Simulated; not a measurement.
GaH3O2Cl: results and run times by method

GaH3O2Cl has 7 atoms, and is taken here with a charge of +1 and with spin multiplicity 1. A run at the CCSD(T)/def2-TZVP level (165 basis functions) needed 2.2 min, on 2 threads of an AMD EPYC (Zen 3).

Neighbour distances: Ga–Cl 2.28 Å, Ga–O 1.70 to 1.72 Å, Cl–H 1.28 Å, O–H 0.96 Å. Single points, run with an electronic-structure code. Hardware for each run: 2 threads of an AMD EPYC (Zen 3).

Method     Basis                    Energy (hartree)  Wall time  Notes
r²SCAN-D4  def2-SVP (93 functions)  −2536.45910       3.6 s      no search from other starts
HF         STO-3G (40 functions)    −2504.72276       1.0 s

No ratio is drawn from the two times, since the runs differ in settings.

Another geometry was used too. Neighbour distances: Ga–Cl 2.42 Å, Ga–O 1.72 to 1.73 Å, Cl–H 1.31 Å, O–H 0.97 Å. Single point, computed with an electronic-structure code. Settings: def2-TZVP (165 functions). CCSD(T) (16 frozen orbitals) took 2.2 min on 2 threads of an AMD EPYC (Zen 3). Result: energy −2535.03645 hartree, correlation energy −0.93185 hartree.

The CCSD(T)/def2-TZVP run was launched with:
    dft run input.yaml --threads 2 --pin off --max-ram 4350MiB --events-out events.jsonl --progress --plain --runs-dir runs

Each time is the wall time of a single run on a shared host, where other jobs can slow it. The times of the program are those of a development build of December 2026. Unless noted, its times include a search for a lower state from other starts. Results belong to these settings; their convergence is not shown here.
